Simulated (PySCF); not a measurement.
# Timings for B5H5O5: KT2 and PBE0

B5H5O5 has 15 atoms, and is taken here with a charge of −2 and with spin multiplicity 1. An NMR calculation at the PBE0/pcSseg-1 level (195 basis functions) took 34 s in PySCF, on 1 thread of an Arm Neoverse V2. Every run below took under a minute.

Neighbour distances: B–O 1.44 to 1.48 Å, B–B 1.60 to 1.93 Å, O–H 0.96 to 0.97 Å. NMR calculations, computed with PySCF 2.14.0 (with in-house routines). Settings: pcSseg-1 (195 functions); density fitting. Hardware for each run: 1 thread of an Arm Neoverse V2.

| Method | Mean H shielding (ppm) | HOMO–LUMO gap (eV) | Wall time | Notes |
| --- | --- | --- | --- | --- |
| KT2 | 29.75 | 2.03 | 36 s |  |
| PBE0 | 29.85 | 3.93 | 34 s | also field gradients, a triplet excitation and fields on a grid |

No ratio is drawn from the two times, since the runs differ in settings.

Times are wall-clock times, each measured once on a host shared with other jobs, which makes it rough. The results hold for the settings shown, and need not be converged.
